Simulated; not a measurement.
# How long does PBE0 take for Al3N3H6F6?

Al3N3H6F6 has 18 atoms, and is taken here as neutral and with spin multiplicity 3, which need not be its ground state. A run at the PBE0-D4/def2-TZVP level (426 basis functions) finished in 56 s, on 4 threads of an Arm Neoverse V1. Every run below took under five minutes.

Neighbour distances: Al–F 1.67 to 1.68 Å, Al–N 1.92 to 1.93 Å, N–H 1.03 Å. Single points, run with an electronic-structure code. Settings: def2-TZVP (426 functions); unrestricted; no search from other starts. Each one ran with 4 threads of an Arm Neoverse V1.

| Method | Energy (hartree) | Wall time | Notes |
| --- | --- | --- | --- |
| PBE-D4 | −1493.93793 | 26 s | started from an earlier run |
| r²SCAN-D4 | −1494.69391 | 60 s | started from an earlier run |
| PBE0-D4 | −1493.97267 | 56 s |  |

No ratio to PBE-D4 is drawn for r²SCAN-D4 or PBE0-D4, because of different settings or a start from an earlier run.

The PBE0-D4 run was launched with `dft run in.yaml --threads 4 --pin off --events-out ev --progress --plain --max-ram 6963MiB`.

Each time is the wall time of a single run on a shared host, where other jobs can slow it. The times of the program are those of a development build of December 2026. The results hold for the settings shown, and need not be converged.
